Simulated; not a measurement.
CaCl2 at 3 levels of theory: results, times and hardware

The system is a crystal of composition CaCl2. A run at the HSE06 level (6 atoms, 6×6×2 k mesh) took 33 s, on 4 threads of an Arm Neoverse V1. Every run below took under five minutes.

Cell: 6 atoms, space group P6_3/mmc, edges of 3.886, 3.886 and 12.416 Å, angles of 90°, 90° and 120°, 27.06 Å³ per atom. Single points with forces and stress, run with an electronic-structure code. Settings: plane waves to 420 eV with PAW; a 6×6×2 k mesh; no spin polarisation. Hardware for each run: 4 threads of an Arm Neoverse V1.

Method  Gap (eV)  Pressure (GPa)  Largest force (eV/Å)  Wall time  Notes
PBE     4.24      1.5             0.007                 1.6 s
HSE06   5.64      1.0             0.083                 33 s       also fields on a grid

No ratio is drawn from the two times, since the runs differ in settings. From PBE to HSE06 the gap goes from 4.24 to 5.64 eV.

Starting cell: 6 atoms, space group P6_3/mmc, edges of 3.868, 3.868 and 13.153 Å, angles of 90°, 90° and 120°, 28.40 Å³ per atom. Relaxation of cell and atoms, computed with an electronic-structure code. Further output: fields on a grid. Settings: plane waves to 500 eV with PAW; a 12×12×2 k mesh; no spin polarisation. r²SCAN+rVV10 took 67 s on 2 threads of an Intel Xeon Platinum 8375C (Ice Lake). Result: relaxed volume 27.02 Å³/atom, gap 4.63 eV.

The HSE06 run was launched with:
    dft run input.yaml --threads 4 --pin off --max-ram 4608MiB --backend cpu --events-out ev --progress --plain --runs-dir out

Each time is the wall time of a single run on a host shared with other jobs, which makes it rough. The times of the program are those of a development build of December 2026. Gaps are read on the k mesh, which can miss the band edges. Results belong to these settings; their convergence is not shown here.
